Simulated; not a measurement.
CaSnN2 at 2 levels of theory: results, times and hardware

The system is a crystal of composition CaSnN2. A run at the HSE06 level (4 atoms, 6×6×2 k mesh) finished in 18 s, on 4 threads of an Arm Neoverse V1. Every run below took under a minute.

Cell: 4 atoms, space group P3m1, edges of 3.570, 3.570 and 6.124 Å, angles of 90°, 90° and 120°, 16.90 Å³ per atom. Single points with forces and stress, run with an electronic-structure code. Settings: plane waves to 420 eV with PAW; no spin polarisation. Each run used 4 threads of an Arm Neoverse V1.

Method  k mesh  Gap (eV)  Pressure (GPa)  Largest force (eV/Å)  Wall time
PBEsol  6×6×4   none      −0.7            0.271                 1.2 s
HSE06   6×6×2   0.26      −1.0            0.186                 18 s

No ratio is drawn from the two times, since the runs differ in settings.

The HSE06 run was launched with:
    dft run input.yaml --threads 4 --pin off --max-ram 3686MiB --backend cpu --events-out ev --progress --plain --runs-dir out

Each time is the wall time of a single run on a shared host, where other jobs can slow it. The program was a development build of December 2026, and later builds may differ in speed. Gaps are read on the k mesh, which can miss the band edges. Results belong to these settings; their convergence is not shown here.
